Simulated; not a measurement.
# What PBE and r²SCAN cost for RhGaO3

The system is a crystal of composition RhGaO3. A run at the r²SCAN level (5 atoms, 10×10×10 k mesh) finished in 89 s, on 1 thread of an Arm Neoverse N1. Every run below took under five minutes.

Cell: 5 atoms, space group Immm, edges of 4.661 Å, angles of 136.4°, 103° and 92.9°, 12.90 Å³ per atom. Single points with forces and stress, run with an electronic-structure code. Settings: a 10×10×10 k mesh; no spin polarisation. Hardware for each run: 1 thread of an Arm Neoverse N1.
- PBE (plane waves to 420 eV with PAW; also bands on a path, DOS, Bader charges and populations): 2.6 min; no gap, pressure 0.0 GPa, largest force 0.000 eV/Å
- r²SCAN (plane waves to 500 eV with PAW): 89 s; no gap, pressure −6.1 GPa, largest force 0.187 eV/Å

No cost ratio is given, since the runs differ in settings.

The r²SCAN run was launched with `dft run input.yaml --threads 1 --pin off --max-ram 2560MiB --backend cpu --events-out ev --progress --plain --runs-dir out`.

Times are wall-clock times, each measured once on a host shared with other jobs, which makes it rough. The program was a development build of December 2026, and later builds may differ in speed. The results hold for the settings shown, and need not be converged.
